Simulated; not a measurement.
# Timings for C4H12B2Si: HF and r²SCAN

C4H12B2Si (SMILES BC=C(C)[SiH2]BC) has 19 atoms, and is taken here as neutral and with spin multiplicity 1. A run at the r²SCAN-D4/def2-SVP level (162 basis functions) needed 0.82 s, on 4 threads of an AMD EPYC 9R45 (Zen 5). Every run below took under ten seconds.

Neighbour distances include: Si–C 1.91 Å, B–Si 1.96 Å, C–C 1.35 to 1.49 Å, B–C 1.53 to 1.57 Å. Single points, run with an electronic-structure code. Hardware for each run: 4 threads of an AMD EPYC 9R45 (Zen 5).

| Method | Basis | Energy (hartree) | Wall time | Notes |
| --- | --- | --- | --- | --- |
| r²SCAN-D4 | def2-SVP (162 functions) | −498.35811 | 0.82 s | no search from other starts |
| HF | STO-3G (51 functions) | −490.91818 | 0.12 s |  |

No ratio is drawn from the two times, since the runs differ in settings.

The r²SCAN-D4/def2-SVP run was launched with `dft run input.yaml --threads 4 --pin off --max-ram 7830MiB --events-out events.jsonl --progress --plain --runs-dir runs`.

Times are wall-clock times, each measured once on a host shared with other jobs, which makes it rough. The program was a development build of December 2026, and later builds may differ in speed. Unless noted, its times include a search for a lower state from other starts. Results belong to these settings; their convergence is not shown here.
